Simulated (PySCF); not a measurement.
# How long does PBE0 take for C5H5ClF2Si?

C5H5ClF2Si (SMILES FC(F)C1=C[SiH](Cl)C=C1) has 14 atoms, and is taken here as neutral and with spin multiplicity 1. A run at the PBE0/def2-SVP level (159 basis functions) finished in 21 s in PySCF, on 1 thread of an AMD EPYC.

Neighbour distances include: Si–Cl 2.01 Å, Si–C 1.89 Å, C–F 1.35 to 1.36 Å, C–C 1.34 to 1.50 Å. NMR calculation, run with PySCF 2.14.0 (with in-house routines). Settings: pcSseg-1 (192 functions); density fitting; continuum solvent, tetrahydrofuran. WP04 took 53 s on 1 thread of an AMD EPYC. Result: mean C shielding 34.3 ppm, mean H shielding 25.83 ppm, HOMO–LUMO gap 4.14 eV.

The geometry is the same as above. Single point, computed with PySCF 2.14.0 (with in-house routines). Settings: def2-SVP (159 functions); density fitting; continuum solvent, tetrahydrofuran. PBE0 took 21 s on 1 thread of an AMD EPYC. Result: energy −1141.71723 hartree, HOMO–LUMO gap 5.11 eV, dipole 1.59 D.

Each time is the wall time of a single run on a host shared with other jobs, which makes it rough. Results belong to these settings; their convergence is not shown here.
